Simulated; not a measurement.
The cost of calculations on Mg12O12F

The system is a supercell of composition Mg12O12F with a charge of −1 per cell. A run at the HSE06 level (25 atoms, 1×1×1 shifted k mesh) took 4.6 s, on one NVIDIA H100 GPU and 4 threads of an AMD EPYC 7R13 (Zen 3). Every run below took under ten seconds.

Cell: 25 atoms, edges of 5.960, 5.960 and 8.940 Å, angles of 60°, 8.98 Å³ per atom. Single points with forces, populations and analysis of states, run with an electronic-structure code. Settings: a 1×1×1 shifted k mesh; no spin polarisation; symmetry off.

Method  Basis        Gap (eV)  Largest force (eV/Å)  Wall time  Hardware
r²SCAN  PAW, 500 eV  5.25      0.099                 6.7 s      4 threads, AMD EPYC 7R13 (Zen 3)
HSE06   PAW, 420 eV  6.34      0.091                 4.6 s      1 × NVIDIA H100 + 4 threads, AMD EPYC 7R13 (Zen 3)

No cost ratio is given, since the runs differ in hardware and settings.

The HSE06 run was launched with:
    dft run in.yaml --threads 4 --pin off --max-ram 42750MiB --runs-dir r --events-out ev --progress --plain --backend cuda --devices 0, --max-vram 37GiB

Each time is the wall time of a single run on a host shared with other jobs, which makes it rough. Other jobs may have used the GPU too. The times of the program are those of a development build of December 2026. Gaps lie between the cell's highest filled and lowest empty level on the k mesh. The 1×1×1 mesh is coarse, and a denser one would cost more. The results hold for the settings shown, and need not be converged.
